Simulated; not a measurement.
# Si2H3O2 at 6 levels of theory: results, times and hardware

Si2H3O2 has 7 atoms, and is taken here with a charge of +1 and with spin multiplicity 1. A run at the CCSD(T)/def2-TZVPP level (188 basis functions) took 52 s, on 2 threads of an Arm Neoverse V2. Every run below took under a minute.

Neighbour distances: Si–Si 2.22 Å, Si–O 1.50 to 1.67 Å, Si–H 1.48 Å. No bond of normal length joins Si2HO2, H and H, which come within 0.78 Å. Single points, run with an electronic-structure code. Settings: def2-TZVPP (188 functions). Each run used 2 threads of an Arm Neoverse V2.
- PBE-D4: 2.1 s; energy −730.55619 hartree
- r²SCAN-D4: 4.5 s; energy −730.87473 hartree
- B3LYP-D4: 3.3 s; energy −731.04305 hartree
- PBE0-D4: 3.1 s; energy −730.58979 hartree, HOMO–LUMO gap 5.08 eV
- ωB97M-V: 11 s; energy −730.91248 hartree
- CCSD(T) (12 frozen orbitals): 52 s; energy −729.84668 hartree, correlation energy −0.75309 hartree

At the same numerical settings on the same kind of machine, r²SCAN-D4 took about 2.1 times as long as PBE-D4, ωB97M-V about 5.0 times and CCSD(T) about 25 times.

The CCSD(T) run was launched with `dft run in.yaml --threads 2 --pin off --events-out ev --progress --plain --max-ram 4352MiB`.

Times are wall-clock times, each measured once on a shared host, where other jobs can slow it. The times of the program are those of a development build of December 2026. Unless noted, its times include a search for a lower state from other starts. Results belong to these settings; their convergence is not shown here.
